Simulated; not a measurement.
# CuGa3 at 2 levels of theory: results, times and hardware

The system is a crystal of composition CuGa3. A run at the r²SCAN level (8 atoms, 12×12×4 k mesh) took 65 s, on 1 thread of an Intel Xeon Platinum 8259CL (Cascade Lake). Every run below took under five minutes.

Cell: 8 atoms, space group P6_3/mmc, edges of 4.363, 4.363 and 8.408 Å, angles of 90°, 90° and 120°, 17.33 Å³ per atom. Single points with forces and stress, run with an electronic-structure code. Settings: no spin polarisation. Hardware for each run: 1 thread of an Intel Xeon Platinum 8259CL (Cascade Lake).

| Method | Basis | k mesh | Gap (eV) | Pressure (GPa) | Largest force (eV/Å) | Wall time |
| --- | --- | --- | --- | --- | --- | --- |
| PBE | PAW, 420 eV | 6×6×4 | none | 0.2 | 0.031 | 11 s |
| r²SCAN | PAW, 500 eV | 12×12×4 | none | −3.6 | 0.006 | 65 s |

No cost ratio is given, since the runs differ in settings.

The r²SCAN run was launched with `dft run input.yaml --threads 1 --pin off --max-ram 2560MiB --backend cpu --events-out ev --progress --plain --runs-dir out`.

Times are wall-clock times, each measured once on a shared host, where other jobs can slow it. The times of the program are those of a development build of December 2026. The results hold for the settings shown, and need not be converged.
